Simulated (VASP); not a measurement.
# Ca4Al6SO16 at 2 levels of theory: results, times and hardware

The system is a periodic cell of composition Ca4Al6SO16. A run at the r²SCAN level (27 atoms, 4×4×4 k mesh) took 41 min in VASP, with 1 MPI rank on an Intel Xeon Platinum 8375C (Ice Lake).

Cell: 27 atoms, space group I-43m, edges of 7.959 Å, angles of 109.5°, 14.37 Å³ per atom. Single points with forces and stress, run with VASP 6.6.1. Settings: no spin polarisation.
- PBE (plane waves to 600 eV with PAW (Al, Ca_sv, O, S); 3×3×3 mesh): 36 s on one NVIDIA H100 GPU and 1 MPI rank on an AMD EPYC 7R13 (Zen 3); gap 4.67 eV, pressure −0.7 GPa, largest force 0.168 eV/Å
- r²SCAN (plane waves to 580 eV with PAW (Al, Ca_sv, O, S); 4×4×4 mesh; also field gradients): 41 min with 1 MPI rank on an Intel Xeon Platinum 8375C (Ice Lake); gap 5.21 eV, pressure −4.3 GPa, largest force 0.858 eV/Å

No ratio is drawn from the two times, since the runs differ in hardware and settings. The time of r²SCAN includes a first step with PBE, which took 11 min. A busy host probably lengthened the run of PBE.

Each step of the r²SCAN run was launched with `mpirun -np 1 vasp_std > vasp.out`.

Each time is the wall time of a single run on a shared host, where other jobs can slow it. Other jobs may have used the GPU too. Gaps are read on the k mesh, which can miss the band edges. Results belong to these settings; their convergence is not shown here.
